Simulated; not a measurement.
# BSiAsH5OF: results and run times by method

BSiAsH5OF (SMILES O[SiH2]B(F)[AsH2]) has 10 atoms, and is taken here as neutral and with spin multiplicity 1. A geometry optimisation at the PBE0-D4/def2-SVP level (117 basis functions) finished in 40 s, on 2 threads of an AMD EPYC 9R45 (Zen 5). Every run below took under five minutes.

Neighbour distances at the start include: B–As 2.07 Å, Si–O 1.65 Å, B–Si 1.92 Å, B–F 1.47 Å. Geometry optimisations, run with an electronic-structure code. Settings: def2-SVP (117 functions).

| Method | Energy (hartree) | Dipole (D) | Wall time | Hardware |
| --- | --- | --- | --- | --- |
| BLYP | −2727.83484 | 0.99 | 76 s | 2 threads, Arm Neoverse V1 |
| revPBE | −2727.53143 | 0.95 | 19 s | 2 threads, AMD EPYC 9R45 (Zen 5) |
| PBE0-D4 | −2727.23808 | 0.89 | 40 s | 2 threads, AMD EPYC 9R45 (Zen 5) |

No ratio to BLYP is drawn for PBE0-D4, since the runs differ in hardware.

The PBE0-D4 run was launched with `dft run input.yaml --threads 2 --pin off --max-ram 3072MiB --backend cpu --events-out ev --progress --plain --runs-dir out`.

Each time is the wall time of a single run on a host shared with other jobs, which makes it rough. The times of the program are those of a development build of December 2026. Unless noted, its times include a search for a lower state from other starts. Results belong to these settings; their convergence is not shown here.
